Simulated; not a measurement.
Timings for B2S: PBE, CCSD(T) and more

B2S has 3 atoms, and is taken here with a charge of +1 and with spin multiplicity 4, which need not be its ground state. A run at the CCSD(T)/cc-pVDZ level (46 basis functions) finished in 40 s, on 1 thread of an AMD EPYC. Every run below took under a minute.

Neighbour distances: B–S 1.62 Å, B–B 1.59 Å. Single points, computed with an electronic-structure code. Settings: cc-pVDZ (46 functions); unrestricted. Each one ran with 1 thread of an AMD EPYC.

Method   Energy (hartree)  Correlation energy (hartree)  Wall time  Notes
PBE      −447.10601        –                             17 s
B97M-V   −447.28637        –                             37 s
r²SCAN   −447.30467        –                             24 s       also forces
HF       −446.45938        –                             12 s
B3LYP    −447.38018        –                             6.0 s
PBE0     −447.15027        –                             8.5 s      also forces
ωB97X-V  −447.27752        –                             31 s
B2PLYP   −447.16632        –                             15 s       7 frozen orbitals
RPA@PBE  −446.80788        −0.37171                      23 s       7 frozen orbitals
CCSD(T)  −446.68623        −0.22685                      40 s       7 frozen orbitals; also forces

No ratio to PBE is drawn for the higher levels, because of different settings or searches for a lower state. A busy host probably lengthened several of these runs.

The CCSD(T) run was launched with:
    dft run in.yaml --threads 1 --pin off --events-out ev --progress --plain --max-ram 2393MiB

Times are wall-clock times, each measured once on a shared host, where other jobs can slow it. The times of the program are those of a development build of December 2026. Unless noted, its times include a search for a lower state from other starts. The results hold for the settings shown, and need not be converged.
